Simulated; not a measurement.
# C3H11AsSi at 3 levels of theory: results, times and hardware

C3H11AsSi has 16 atoms, and is taken here as neutral and with spin multiplicity 3, which need not be its ground state. A run at the PBE0-D4/def2-TZVP level (244 basis functions) needed 40 s, on 2 threads of an AMD EPYC 7R13 (Zen 3). Every run below took under a minute.

Neighbour distances: Si–As 2.40 Å, Si–C 1.89 Å, As–H 1.54 Å, C–H 1.11 Å. Single points, run with an electronic-structure code. Settings: def2-TZVP (244 functions); unrestricted; no search from other starts. Each run used 2 threads of an AMD EPYC 7R13 (Zen 3).
- PBE-D4 (started from an earlier run): 17 s; energy −2645.55552 hartree
- r²SCAN-D4 (started from an earlier run): 39 s; energy −2646.09741 hartree
- PBE0-D4: 40 s; energy −2645.67018 hartree

No ratio to PBE-D4 is drawn for r²SCAN-D4 or PBE0-D4, because of different settings or a start from an earlier run.

The PBE0-D4 run was launched with `dft run in.yaml --threads 2 --pin off --events-out ev --progress --plain --max-ram 31744MiB --backend cpu`.

Times are wall-clock times, each measured once on a shared host, where other jobs can slow it. The program was a development build of December 2026, and later builds may differ in speed. Results belong to these settings; their convergence is not shown here.
